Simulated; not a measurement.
# C2H8BGeIn: results and run times by method

C2H8BGeIn has 13 atoms, and is taken here as neutral and with spin multiplicity 3, which need not be its ground state. A run at the B3LYP/def2-mTZVP level (153 basis functions) took 4.7 s, on 4 threads of an Intel Xeon at 2.8 GHz. Every run below took under a minute.

Neighbour distances include: In–Ge 2.86 Å, In–B 2.45 Å, Ge–C 1.94 Å, B–Ge 1.94 Å. Single point with forces, computed with an electronic-structure code. Settings: def2-SVP (140 functions); unrestricted; core potential. ωB97X took 22 s on 4 threads of an Intel Xeon at 2.8 GHz. Result: energy −2372.52885 hartree, dipole 1.66 D.

Another geometry was used too. Neighbour distances include: In–Ge 2.92 Å, In–B 2.47 Å, Ge–C 1.67 Å, B–Ge 2.16 Å. No bond of normal length joins C2H7BGeIn and H, which come within 1.55 Å. The geometry need not be a minimum. Single point, computed with an electronic-structure code. Settings: def2-mTZVP (153 functions); unrestricted; no search from other starts; core potential. B3LYP took 4.7 s on 4 threads of an Intel Xeon at 2.8 GHz. Result: energy −2372.84676 hartree.

The B3LYP/def2-mTZVP run was launched with `dft run in.yaml --threads 4 --pin off --events-out ev --progress --plain --max-ram 10444MiB`.

Each time is the wall time of a single run on a host shared with other jobs, which makes it rough. The times of the program are those of a development build of December 2026. Unless noted, its times include a search for a lower state from other starts. The results hold for the settings shown, and need not be converged.
